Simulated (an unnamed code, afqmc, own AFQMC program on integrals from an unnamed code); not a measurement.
# The cost of calculations on CZr

CZr has 2 atoms, and is taken here with a charge of +1 and with spin multiplicity 4, which need not be its ground state. A run at the CCSDT(Q)/def2-TZVPP level (87 basis functions) finished in 16 s in the unnamed code, on one NVIDIA H100 GPU and 2 threads of an AMD EPYC 7R13 (Zen 3).

Neighbour distances: Zr–C 1.75 Å. Single points, computed with the unnamed code. Settings: core potential.

| Method | Basis | Energy (hartree) | Correlation energy (hartree) | Wall time | Hardware | Notes |
| --- | --- | --- | --- | --- | --- | --- |
| BLYP | def2-QZVPP (138 functions) | −84.61404 | – | 20 s | 1 × NVIDIA H100 + 2 threads, AMD EPYC 7R13 (Zen 3) | unrestricted |
| PBE | def2-QZVPP (138 functions) | −84.61227 | – | 17 s | 1 × NVIDIA H100 + 2 threads, AMD EPYC 7R13 (Zen 3) | unrestricted |
| B97M-V | def2-QZVPP (138 functions) | −84.66005 | – | 12 s | 1 × NVIDIA H100 + 2 threads, AMD EPYC 7R13 (Zen 3) | unrestricted |
| r²SCAN | def2-QZVPP (138 functions) | −84.65237 | – | 17 s | 1 × NVIDIA H100 + 2 threads, AMD EPYC 7R13 (Zen 3) | unrestricted |
| HF | def2-QZVPP (138 functions) | −83.97132 | – | 24 s | 1 thread, AMD EPYC 7R13 (Zen 3) | unrestricted |
| B3LYP | def2-QZVPP (138 functions) | −84.66249 | – | 6.0 s | 1 × NVIDIA H100 + 2 threads, AMD EPYC 7R13 (Zen 3) | unrestricted |
| PBE0 | def2-QZVPP (138 functions) | −84.59202 | – | 5.5 s | 1 × NVIDIA H100 + 2 threads, AMD EPYC 7R13 (Zen 3) | unrestricted |
| ωB97M-V | def2-QZVPP (138 functions) | −84.55075 | – | 9.5 s | 1 × NVIDIA H100 + 2 threads, AMD EPYC 7R13 (Zen 3) | unrestricted |
| B2PLYP | def2-QZVPP (138 functions) | −84.46335 | – | 6.5 s | 1 × NVIDIA H100 + 2 threads, AMD EPYC 7R13 (Zen 3) | 5 frozen orbitals; unrestricted |
| RPA@PBE | def2-TZVPP (87 functions) | −84.26442 | −0.31971 | 13 s | 1 thread, AMD EPYC 7R13 (Zen 3) | 5 frozen orbitals; unrestricted |
| CCSD(T) | def2-QZVPP (138 functions) | −84.17234 | −0.20103 | 29 s | 1 × NVIDIA H100 + 2 threads, AMD EPYC 7R13 (Zen 3) | 5 frozen orbitals; unrestricted |
| CCSDT(Q) | def2-TZVPP (87 functions) | −84.16180 | −0.19453 | 16 s | 1 × NVIDIA H100 + 2 threads, AMD EPYC 7R13 (Zen 3) | 5 frozen orbitals; unrestricted |
| CCSDTQ | def2-SVP (45 functions) | −84.07149 | −0.16585 | 29 s | 1 × NVIDIA H100 + 5 threads, AMD EPYC 7R13 (Zen 3) | 5 frozen orbitals; unrestricted |
| full CI | def2-SVP (45 functions) | −84.07020 | – | 2.5 min | 1 × NVIDIA H100 + 5 threads, AMD EPYC 7R13 (Zen 3) | 5 frozen orbitals; restricted open-shell |

No ratio to PBE/def2-QZVPP is drawn for the higher levels, because of different hardware or settings or searches for a lower state. The T1 diagnostic reaches 0.060, so coupled cluster is less dependable here than usual. A busy host probably lengthened several of these runs.

The geometry is the same as above. Single points, run with afqmc (an in-house AFQMC program). Settings: unrestricted; 7 correlated electrons; integrals made beforehand.

| Method | Basis | Energy (hartree) | Hardware | Notes |
| --- | --- | --- | --- | --- |
| AFQMC/HF | def2-SVP (45 functions) | −84.06779 | 1 thread, Arm Neoverse V1 | phaseless, with the HF trial state; statistical error 2.02 millihartree |
| AFQMC/HF | def2-TZVP (71 functions) | −84.14742 | 1 × NVIDIA H100 + 2 threads, AMD EPYC 7R13 (Zen 3) | phaseless, with the HF trial state; statistical error 0.81 millihartree |

The CCSDT(Q)/def2-TZVPP run was launched with `dft run in.yaml --threads 2 --pin off --events-out ev --progress --plain --max-ram 15360MiB --backend cuda --devices 0, --max-vram 18GiB`.

Each time is the wall time of a single run on a shared host, where other jobs can slow it. Other jobs may have used the GPU too. The times of the unnamed code are those of a development build of December 2026. Unless noted, its times include a search for a lower state from other starts. The results hold for the settings shown, and need not be converged.
